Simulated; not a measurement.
How long does CCSD(T) take for C3H8BF2N?

C3H8BF2N (SMILES CC(C)NB(F)F) has 15 atoms, and is taken here as neutral and with spin multiplicity 1. A run at the CCSD(T)/def2-SVP level (138 basis functions) finished in 17 s, on 4 threads of an Intel Xeon Platinum 8488C (Sapphire Rapids).

Neighbour distances include: B–F 1.33 Å, C–N 1.45 Å, C–C 1.52 Å, B–N 1.39 Å. Single points, run with an electronic-structure code. Each one ran with 4 threads of an Intel Xeon Platinum 8488C (Sapphire Rapids).

Method        Basis                       Energy (hartree)  Correlation energy (hartree)  HOMO–LUMO gap (eV)  Dipole (D)  Wall time  Notes
LDA           def2-TZVPP (329 functions)  −395.65406        –                             6.30                –           1.5 s
BLYP-D4       def2-TZVPP (329 functions)  −398.67313        –                             6.15                –           2.3 s
B97M-V        def2-TZVPP (329 functions)  −398.70330        –                             6.84                –           8.0 s
r²SCAN-D4     def2-TZVPP (329 functions)  −398.56820        –                             7.26                2.82        4.5 s      also forces
CAM-B3LYP-D4  def2-TZVPP (329 functions)  −398.62894        –                             10.60               –           4.2 s
HSE06-D4      def2-TZVPP (329 functions)  −398.32125        –                             7.69                –           4.3 s
PBE0-D4       def2-TZVPP (329 functions)  −398.34186        –                             8.46                –           3.4 s
B2PLYP        def2-TZVPP (329 functions)  −398.48447        –                             –                   –           7.0 s      7 frozen orbitals
MP2           def2-TZVPP (329 functions)  −397.94852        −1.32273                      –                   –           6.0 s      7 frozen orbitals
RPA@PBE       def2-TZVPP (329 functions)  −398.64974        −2.09674                      –                   –           7.5 s      7 frozen orbitals
CCSD(T)       def2-SVP (138 functions)    −397.28420        −1.12793                      –                   –           17 s       7 frozen orbitals

With matching settings and hardware, B2PLYP/def2-TZVPP took about 4.7 times as long as LDA/def2-TZVPP, MP2/def2-TZVPP about 4.0 times and RPA@PBE/def2-TZVPP about 5.0 times. No ratio to LDA/def2-TZVPP is drawn for r²SCAN-D4/def2-TZVPP or CCSD(T)/def2-SVP, since the runs differ in settings.

The CCSD(T)/def2-SVP run was launched with:
    dft run in.yaml --threads 4 --pin off --events-out ev --progress --plain --max-ram 11315MiB

Times are wall-clock times, each measured once on a shared host, where other jobs can slow it. The program was a development build of December 2026, and later builds may differ in speed. Unless noted, its times include a search for a lower state from other starts. The results hold for the settings shown, and need not be converged.
